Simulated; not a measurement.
# The cost of calculations on GeSiCl

GeSiCl has 3 atoms, and is taken here with a charge of +1 and with spin multiplicity 5, which need not be its ground state. A run at the CCSDT(Q)/cc-pVDZ level (63 basis functions) needed 95 s, on 1 thread of an Arm Neoverse V2.

Neighbour distances: Ge–Si 2.39 Å, Si–Cl 2.08 Å. Single points, computed with an electronic-structure code. Settings: cc-pVDZ (63 functions). Hardware for each run: 1 thread of an Arm Neoverse V2.

| Method | Energy (hartree) | Correlation energy (hartree) | Wall time | Notes |
| --- | --- | --- | --- | --- |
| BLYP | −2826.31283 | – | 10 s | unrestricted |
| PBE | −2825.60776 | – | 10 s | unrestricted |
| r²SCAN | −2826.18614 | – | 22 s | unrestricted |
| HF | −2823.41943 | – | 4.0 s | unrestricted |
| B3LYP | −2826.32035 | – | 4.7 s | unrestricted |
| PBE0 | −2825.71782 | – | 4.1 s | unrestricted |
| ωB97M-V | −2826.08997 | – | 18 s | unrestricted |
| PBE-QIDH | −2825.12940 | – | 7.5 s | 24 frozen orbitals; unrestricted |
| MP2 | −2823.64915 | −0.23390 | 13 s | 24 frozen orbitals; restricted open-shell |
| RPA@PBE | −2823.80823 | −0.43198 | 15 s | 24 frozen orbitals; unrestricted |
| CCSD(T) | −2823.69310 | −0.27367 | 37 s | 24 frozen orbitals; unrestricted |
| CCSDT(Q) | −2823.69611 | −0.27668 | 95 s | 24 frozen orbitals; unrestricted |

No ratio to PBE is drawn for the higher levels, because of different settings or searches for a lower state. CCSDT(Q) lies 3.01 millihartree below CCSD(T).

The CCSDT(Q) run was launched with `dft run in.yaml --threads 1 --pin off --events-out ev --progress --plain --max-ram 2393MiB`.

Times are wall-clock times, each measured once on a host shared with other jobs, which makes it rough. The times of the program are those of a development build of December 2026. Unless noted, its times include a search for a lower state from other starts. Results belong to these settings; their convergence is not shown here.
